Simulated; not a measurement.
# How long does r²SCAN take for Li2Se?

The system is a crystal of composition Li2Se. A relaxation of cell and atoms at the r²SCAN+rVV10 level (6 atoms, 6×6×4 k mesh) took 68 s, on 2 threads of an AMD EPYC 7R13 (Zen 3). Every run below took under five minutes.

Starting cell: 6 atoms, space group P6_3mc, edges of 4.145, 4.145 and 6.679 Å, angles of 90°, 90° and 120°, 16.56 Å³ per atom. Relaxation of cell and atoms, run with an electronic-structure code. Settings: plane waves to 500 eV with PAW; a 6×6×4 k mesh; no spin polarisation. r²SCAN+rVV10 took 68 s on 2 threads of an AMD EPYC 7R13 (Zen 3). Result: relaxed volume 17.11 Å³/atom, gap 3.62 eV.

Starting cell: 12 atoms, space group P1, edges of 8.162, 4.170 and 6.701 Å, angles of 90°, 90.2° and 119.5°, 16.55 Å³ per atom. Relaxation of cell and atoms, computed with an electronic-structure code. Settings: plane waves to 420 eV with PAW; a 6×6×4 k mesh; no spin polarisation. PBEsol took 40 s on one NVIDIA H100 GPU and 2 threads of an AMD EPYC 7R13 (Zen 3). Result: relaxed volume 16.58 Å³/atom, gap 2.90 eV.

The r²SCAN+rVV10 run was launched with `dft run input.yaml --threads 2 --pin off --max-ram 29491MiB --backend cpu --events-out ev --progress --plain --runs-dir out`.

Times are wall-clock times, each measured once on a shared host, where other jobs can slow it. Other jobs may have used the GPU too. The program was a development build of December 2026, and later builds may differ in speed. Gaps are read on the k mesh, which can miss the band edges. Results belong to these settings; their convergence is not shown here.
